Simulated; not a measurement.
# What PBE and r²SCAN cost for NaNdS2

The system is a crystal of composition NaNdS2. A run at the r²SCAN+U level (4 atoms, 5×5×4 k mesh) finished in 96 s, on 2 threads of an Arm Neoverse V1. Every run below took under five minutes.

Cell: 4 atoms, space group P4/mmm, edges of 4.124, 4.124 and 5.603 Å, angles of 90°, 23.82 Å³ per atom. Single points with forces and stress, run with an electronic-structure code. Each one ran with 2 threads of an Arm Neoverse V1.

| Method | Basis | k mesh | Gap (eV) | Pressure (GPa) | Net moment (μB) | Wall time | Notes |
| --- | --- | --- | --- | --- | --- | --- | --- |
| PBE | PAW, 420 eV | 7×7×5 | 0.37 | −0.7 | 3.00 | 12 s | spin-polarised |
| PBEsol+U | PAW, 420 eV | 5×5×4 | none | −3.6 | – | 6.5 s | U = 2 eV on Nd; no spin polarisation; also fields on a grid |
| r²SCAN+U | PAW, 500 eV | 5×5×4 | 0.81 | −1.2 | 3.00 | 96 s | U = 2 eV on Nd; spin-polarised |

No ratio to PBE is drawn for r²SCAN+U, since the runs differ in settings.

The r²SCAN+U run was launched with `dft run input.yaml --threads 2 --pin off --max-ram 5632MiB --backend cpu --events-out ev --progress --plain --runs-dir out`.

Each time is the wall time of a single run on a host shared with other jobs, which makes it rough. The program was a development build of December 2026, and later builds may differ in speed. With spin, its times can include a search for a lower state. Gaps are read on the k mesh, which can miss the band edges. Some runs may not have reached the lowest state. The results hold for the settings shown, and need not be converged.
